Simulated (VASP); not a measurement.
# RuCu6 at 2 levels of theory: results, times and hardware

The system is a crystal of composition RuCu6. A run at the r²SCAN level (7 atoms, 8×8×8 k mesh) finished in 14 min in VASP, with 1 MPI rank on an AMD EPYC (Zen 5).

Cell: 7 atoms, space group Fm-3m, edges of 5.129 Å, angles of 60°, 13.63 Å³ per atom. Single points, computed with VASP 6.6.1. Settings: an 8×8×8 k mesh; no spin polarisation.

| Method | Basis | Gap (eV) | Pressure (GPa) | Wall time | Hardware | Notes |
| --- | --- | --- | --- | --- | --- | --- |
| PBE | PAW (Cu, Ru_pv), 520 eV | none | 0.4 | 1.8 min | 1 MPI rank, Intel Xeon 6975P-C (Granite Rapids) |  |
| r²SCAN | PAW (Cu, Ru_pv), 660 eV | none | −4.9 | 14 min | 1 MPI rank, AMD EPYC (Zen 5) | also fields on a grid |

No ratio is drawn from the two times, since the runs differ in hardware and settings. The time of r²SCAN includes a first step with PBE, which took 3.6 min.

Each step of the r²SCAN run was launched with `mpirun -np 1 vasp_std > vasp.out`.

Times are wall-clock times, each measured once on a shared host, where other jobs can slow it. The results hold for the settings shown, and need not be converged.
